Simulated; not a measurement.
# How long does PBE0 take for MgHBr?

MgHBr has 3 atoms, and is taken here as neutral and with spin multiplicity 1. A run at the PBE0-D4/def2-SVPD level (70 basis functions) finished in 2.2 s, on 1 thread of an Arm Neoverse V1. Every run below took under ten seconds.

Neighbour distances: Br–H 1.48 Å. No bond of normal length joins Mg and HBr, which come within 3.58 Å. Single points with forces, computed with an electronic-structure code.

| Method | Basis | Energy (hartree) | Dipole (D) | Wall time | Hardware |
| --- | --- | --- | --- | --- | --- |
| HF | def2-TZVPD (101 functions) | −2772.60574 | 1.50 | 1.3 s | 1 thread, Arm Neoverse V2 |
| PBE0-D4 | def2-SVPD (70 functions) | −2774.04065 | 1.70 | 2.2 s | 1 thread, Arm Neoverse V1 |

No ratio is drawn from the two times, since the runs differ in hardware and settings.

The PBE0-D4/def2-SVPD run was launched with `dft run input.yaml --threads 1 --pin off --max-ram 2560MiB --backend cpu --events-out ev --progress --plain --runs-dir out`.

Each time is the wall time of a single run on a host shared with other jobs, which makes it rough. The program was a development build of December 2026, and later builds may differ in speed. Unless noted, its times include a search for a lower state from other starts. Results belong to these settings; their convergence is not shown here.
